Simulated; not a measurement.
# What PBE and B3LYP cost for C7H6

C7H6 (SMILES C=C=C1C=CC=C1) has 13 atoms, and is taken here as neutral and with spin multiplicity 1. A geometry optimisation at the B3LYP-D4/def2-TZVP level (253 basis functions) needed 22 s, on 4 threads of an Intel Xeon Platinum 8488C (Sapphire Rapids). Every run below took under a minute.

Neighbour distances at the start: C–C 1.31 to 1.48 Å, C–H 1.10 Å. Geometry optimisations, computed with an electronic-structure code.

| Method | Basis | Energy (hartree) | Dipole (D) | Wall time | Hardware |
| --- | --- | --- | --- | --- | --- |
| PBE-D4 | def2-SVP (128 functions) | −269.72743 | 1.14 | 6.0 s | 4 threads, Arm Neoverse V2 |
| r²SCAN-D4 | def2-TZVP (253 functions) | −270.19821 | 1.09 | 24 s | 4 threads, Intel Xeon Platinum 8488C (Sapphire Rapids) |
| HF | 6-31G* (117 functions) | −268.47317 | 0.78 | 8.7 s | 4 threads, Arm Neoverse V2 |
| B3LYP-D4 | def2-TZVP (253 functions) | −270.38432 | 0.98 | 22 s | 4 threads, Intel Xeon Platinum 8488C (Sapphire Rapids) |
| PBE0-D4 | def2-TZVP (253 functions) | −270.03575 | 1.04 | 38 s | 4 threads, Arm Neoverse V1 |

No ratio to PBE-D4/def2-SVP is drawn for r²SCAN-D4/def2-TZVP, B3LYP-D4/def2-TZVP or PBE0-D4/def2-TZVP, since the runs differ in hardware and settings.

The B3LYP-D4/def2-TZVP run was launched with `dft run input.yaml --threads 4 --pin off --max-ram 10240MiB --backend cpu --events-out ev --progress --plain --runs-dir out`.

Each time is the wall time of a single run on a host shared with other jobs, which makes it rough. The times of the program are those of a development build of December 2026. Unless noted, its times include a search for a lower state from other starts. The results hold for the settings shown, and need not be converged.
